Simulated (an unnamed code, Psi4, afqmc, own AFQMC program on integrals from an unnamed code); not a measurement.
# What PBE and CCSDT(Q) cost for CH4Si

CH4Si has 6 atoms, and is taken here as neutral and with spin multiplicity 1. A run at the CCSDT(Q)/cc-pVDZ level (52 basis functions) took 13 s in the unnamed code, on 1 thread of an AMD EPYC 7B13 (Zen 3).

Neighbour distances: Si–C 1.88 Å, Si–H 1.49 Å, C–H 1.09 Å. Single points, computed with the unnamed code.

| Method | Basis | Energy (hartree) | Correlation energy (hartree) | Wall time | Hardware | Notes |
| --- | --- | --- | --- | --- | --- | --- |
| LDA | cc-pVDZ (52 functions) | −328.34568 | – | 2.0 s | 1 thread, AMD EPYC 7B13 (Zen 3) | unrestricted |
| PBE | cc-pVDZ (52 functions) | −329.70413 | – | 3.5 s | 1 thread, AMD EPYC 7B13 (Zen 3) | unrestricted |
| r²SCAN | cc-pVDZ (52 functions) | −329.86268 | – | 8.0 s | 1 thread, AMD EPYC 7B13 (Zen 3) | unrestricted |
| HF | cc-pVDZ (52 functions) | −329.06138 | – | 1.5 s | 1 thread, AMD EPYC 7B13 (Zen 3) | unrestricted |
| B3LYP | cc-pVDZ (52 functions) | −329.94191 | – | 3.1 s | 1 thread, AMD EPYC 7B13 (Zen 3) | unrestricted |
| PBE0 | cc-pVDZ (52 functions) | −329.74457 | – | 3.1 s | 1 thread, AMD EPYC 7B13 (Zen 3) | unrestricted |
| ωB97M-V | cc-pVDZ (52 functions) | −329.86537 | – | 6.5 s | 1 thread, AMD EPYC 7B13 (Zen 3) | unrestricted |
| B2PLYP | cc-pVDZ (52 functions) | −329.73815 | – | 3.5 s | 1 thread, AMD EPYC 7B13 (Zen 3) | 6 frozen orbitals; unrestricted |
| MP2 | def2-SVP (52 functions) | −329.16959 | −0.24164 | 0.63 s | 1 thread, AMD EPYC 7B13 (Zen 3) | no frozen orbitals |
| RPA@PBE | cc-pVDZ (52 functions) | −329.46341 | −0.42093 | 5.5 s | 1 thread, AMD EPYC 7B13 (Zen 3) | 6 frozen orbitals; unrestricted |
| MRCISD+Q(8,8) | cc-pVDZ (52 functions) | −329.32958 | – | 16 s | 1 thread, AMD EPYC 7B13 (Zen 3) | frozen core |
| CCSD(T) | cc-pVDZ (52 functions) | −329.32848 | −0.26710 | 3.9 s | 1 thread, AMD EPYC 7B13 (Zen 3) | 6 frozen orbitals; unrestricted |
| CCSD(T) | cc-pVTZ (120 functions) | −329.40927 | −0.32053 | 12 s | 1 × NVIDIA H100 + 2 threads, AMD EPYC 7R13 (Zen 3) | 6 frozen orbitals; unrestricted; also forces |
| CCSDT(Q) | cc-pVDZ (52 functions) | −329.33071 | −0.28068 | 13 s | 1 thread, AMD EPYC 7B13 (Zen 3) | 6 frozen orbitals |

On like hardware and at like settings, CCSDT(Q)/cc-pVDZ took about 0.81 times as long as MRCISD+Q(8,8)/cc-pVDZ. A ratio under one can come from fewer iterations or a quieter host. No ratio to MRCISD+Q(8,8)/cc-pVDZ is drawn for CCSD(T)/cc-pVDZ or CCSD(T)/cc-pVTZ, since the runs differ in hardware or settings. ⟨S²⟩ of the unrestricted determinant reaches 0.66, against 0.00 for a pure spin state. The T1 diagnostic reaches 0.081, so coupled cluster is less dependable here than usual.

Another geometry was used too. Neighbour distances: Si–C 1.89 Å, Si–H 1.53 Å, C–H 1.09 to 1.10 Å. Single points, computed with Psi4 1.11. Settings: def2-TZVP (92 functions).

| Method | Energy (hartree) | Correlation energy (hartree) | HOMO–LUMO gap (eV) | Dipole (D) | Notes |
| --- | --- | --- | --- | --- | --- |
| PBE | −329.74630 | – | 1.85 | 1.19 |  |
| r²SCAN | −329.89826 | – | 2.20 | 1.24 | also forces |
| HF | −329.08739 | – | 9.34 | 1.11 |  |
| HSE06 | −329.80085 | – | 3.00 | 1.15 | also forces |
| DSD-PBEP86 | −329.58778 | – | – | – | 6 frozen orbitals; density fitting for correlation |
| MP2 | −329.36059 | −0.27320 | – | – | 6 frozen orbitals |
| MP3 | −329.39262 | −0.30523 | – | – | 6 frozen orbitals |
| CCSD(T) | −329.40947 | −0.32207 | – | – | 6 frozen orbitals |

MP2 gives 85 % of the correlation energy of CCSD(T).

Neighbour distances: Si–C 1.89 Å, Si–H 1.53 Å, C–H 1.09 to 1.10 Å. Single point, run with afqmc (an in-house AFQMC program). Settings: cc-pVDZ (52 functions); unrestricted; 12 correlated electrons; integrals made beforehand. AFQMC/HF (phaseless, with the HF trial state; statistical error 1.98 millihartree) result: energy −329.34696 hartree.

Neighbour distances: Si–C 1.89 Å, Si–H 1.53 Å, C–H 1.09 to 1.10 Å. Single points, run with the unnamed code.

| Method | Basis | Energy (hartree) | Wall time | Hardware | Notes |
| --- | --- | --- | --- | --- | --- |
| PBE | pcseg-1 (52 functions) | −329.70369 | 1.6 s | 1 thread, Intel Xeon at 2.5 GHz (Skylake/Cascade Lake) |  |
| full CI | STO-3G (18 functions) | −325.38252 | 3.6 s | 1 thread, Arm Neoverse V2 | 6 frozen orbitals |

No ratio is drawn from the two times, since the runs differ in hardware and settings.

The CCSDT(Q)/cc-pVDZ run was launched with `dft run in.yaml --threads 1 --pin off --events-out ev --progress --plain --max-ram 2393MiB`.

Each time is the wall time of a single run on a host shared with other jobs, which makes it rough. Other jobs may have used the GPU too. The unnamed code was a development build of December 2026, and later builds may differ in speed. Unless noted, its times include a search for a lower state from other starts. The results hold for the settings shown, and need not be converged.
